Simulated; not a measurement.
# What PBE and CCSDT(Q) cost for CHAlGa

CHAlGa has 4 atoms, and is taken here with a charge of +1 and with spin multiplicity 5, which need not be its ground state. A run at the CCSDT(Q)/cc-pVDZ level (64 basis functions) finished in 72 s, on 1 thread of an Arm Neoverse V1. Every run below took under five minutes.

Neighbour distances: Ga–C 2.00 Å, Al–C 1.96 Å, Ga–H 1.61 Å. Single points, run with an electronic-structure code. Settings: cc-pVDZ (64 functions); unrestricted. Each one ran with 1 thread of an Arm Neoverse V1.

| Method | Energy (hartree) | Correlation energy (hartree) | Wall time | Notes |
| --- | --- | --- | --- | --- |
| PBE | −2205.00536 | – | 4.0 s |  |
| revPBE | −2205.29116 | – | 3.7 s |  |
| r²SCAN | −2205.42598 | – | 11 s |  |
| HF | −2203.20680 | – | 2.6 s |  |
| B3LYP | −2205.55565 | – | 3.7 s |  |
| PBE0 | −2205.07129 | – | 3.9 s |  |
| ωB97M-V | −2205.35155 | – | 16 s |  |
| B2PLYP | −2204.91031 | – | 5.5 s | 20 frozen orbitals |
| RPA@PBE | −2203.49016 | −0.32952 | 7.5 s | 20 frozen orbitals |
| CCSD(T) | −2203.39226 | −0.18546 | 5.0 s | 20 frozen orbitals |
| CCSDT(Q) | −2203.39457 | −0.18777 | 72 s | 20 frozen orbitals |

No ratio to PBE is drawn for the higher levels, because of searches for a lower state. CCSDT(Q) lies 2.31 millihartree below CCSD(T).

The CCSDT(Q) run was launched with `dft run in.yaml --threads 1 --pin off --events-out ev --progress --plain --max-ram 2393MiB`.

Times are wall-clock times, each measured once on a host shared with other jobs, which makes it rough. The times of the program are those of a development build of December 2026. Unless noted, its times include a search for a lower state from other starts. The results hold for the settings shown, and need not be converged.
